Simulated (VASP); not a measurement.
The cost of calculations on SiC5

The system is a crystal of composition SiC5. A run at the r²SCAN level (6 atoms, 12×12×6 k mesh) needed 8.7 min in VASP, with 1 MPI rank on an Intel Xeon.

Cell: 6 atoms, space group P-62m, edges of 3.596, 3.596 and 8.246 Å, angles of 90°, 90° and 120°, 15.39 Å³ per atom. Single points with forces and stress, run with VASP 6.6.1. Settings: a 12×12×6 k mesh; no spin polarisation.

Method  Basis                   Gap (eV)  Pressure (GPa)  Largest force (eV/Å)  Wall time  Hardware                      Notes
PBE     PAW (C_h, Si), 1300 eV  none      0.0             0.007                 7.3 min    1 MPI rank, AMD EPYC (Zen 5)  also fields on a grid
r²SCAN  PAW (C, Si), 660 eV     none      −1.4            0.165                 8.7 min    1 MPI rank, Intel Xeon

No ratio is drawn from the two times, since the runs differ in hardware and settings. The time of r²SCAN includes a first step with PBE, which took 2.7 min.

Each step of the r²SCAN run was launched with:
    mpirun -np 1 vasp_std > vasp.out

Each time is the wall time of a single run on a host shared with other jobs, which makes it rough. Results belong to these settings; their convergence is not shown here.
